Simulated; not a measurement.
CHCl2: results and run times by method

CHCl2 (SMILES Cl[CH+]Cl) has 4 atoms, and is taken here with a charge of +1 and with spin multiplicity 1. A run at the CCSD(T)/def2-QZVPP level (216 basis functions) finished in 15 s, on 4 threads of an Arm Neoverse N1. Every run below took under a minute.

Neighbour distances: C–Cl 1.62 Å, C–H 1.09 Å. Single points, run with an electronic-structure code. Each one ran with 4 threads of an Arm Neoverse N1.

Method     Basis                       Energy (hartree)  Correlation energy (hartree)  Wall time  Notes
LDA        def2-TZVPP                  −955.45802        –                             0.60 s
PBE-D4     def2-TZVPP                  −958.37142        –                             0.92 s
r²SCAN-D4  def2-TZVPP                  −958.70275        –                             2.0 s
B3LYP-D4   def2-TZVPP                  −958.81756        –                             1.3 s
PBE0-D4    def2-SVP (55 functions)     −958.07078        –                             0.57 s
ωB97M-V    def2-TZVPP                  −958.72338        –                             3.6 s
B2PLYP     def2-TZVPP                  −958.49168        –                             1.8 s      11 frozen orbitals
CCSD(T)    def2-TZVPP                  −957.72234        −0.58394                      2.7 s      11 frozen orbitals
CCSD(T)    def2-QZVPP (216 functions)  −957.79445        −0.62862                      15 s       11 frozen orbitals

With matching settings and hardware, ωB97M-V/def2-TZVPP took about 1.8 times as long as r²SCAN-D4/def2-TZVPP, B2PLYP/def2-TZVPP about 0.88 times and CCSD(T)/def2-TZVPP about 1.3 times. A ratio under one can come from fewer iterations or a quieter host. No ratio to r²SCAN-D4/def2-TZVPP is drawn for PBE0-D4/def2-SVP or CCSD(T)/def2-QZVPP, since the runs differ in settings.

The CCSD(T)/def2-QZVPP run was launched with:
    dft run input.yaml --threads 4 --pin off --max-ram 10240MiB --backend cpu --events-out ev --progress --plain --runs-dir out

Each time is the wall time of a single run on a shared host, where other jobs can slow it. The program was a development build of December 2026, and later builds may differ in speed. Unless noted, its times include a search for a lower state from other starts. Results belong to these settings; their convergence is not shown here.
